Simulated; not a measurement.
# The cost of calculations on CH2MgNSi

CH2MgNSi (SMILES [C][N][SiH2][Mg]) has 6 atoms, and is taken here as neutral and with spin multiplicity 2. A run at the CCSD(T)/def2-SVP level (74 basis functions) finished in 7.8 s, on 2 threads of an Intel Xeon at 2.7 GHz.

Neighbour distances: Mg–Si 2.67 Å, Si–N 1.78 Å, C–N 1.18 Å, Si–H 1.49 Å. Single points, computed with an electronic-structure code. Settings: unrestricted. Hardware for each run: 2 threads of an Intel Xeon at 2.7 GHz.
- PBE0 (def2-TZVPD, 170 functions; also forces): 9.0 s; energy −583.28530 hartree, dipole 4.83 D
- MP2 (def2-TZVPP, 164 functions; 8 frozen orbitals): 4.8 s; energy −582.67250 hartree, correlation energy −0.61835 hartree
- CCSD(T) (def2-SVP, 74 functions; 8 frozen orbitals): 7.8 s; energy −582.19344 hartree, correlation energy −0.42522 hartree

No ratio to PBE0/def2-TZVPD is drawn for MP2/def2-TZVPP or CCSD(T)/def2-SVP, since the runs differ in settings.

The CCSD(T)/def2-SVP run was launched with `dft run input.yaml --threads 2 --pin off --max-ram 4350MiB --events-out events.jsonl --progress --plain --runs-dir runs`.

Times are wall-clock times, each measured once on a host shared with other jobs, which makes it rough. The times of the program are those of a development build of December 2026. Unless noted, its times include a search for a lower state from other starts. Results belong to these settings; their convergence is not shown here.
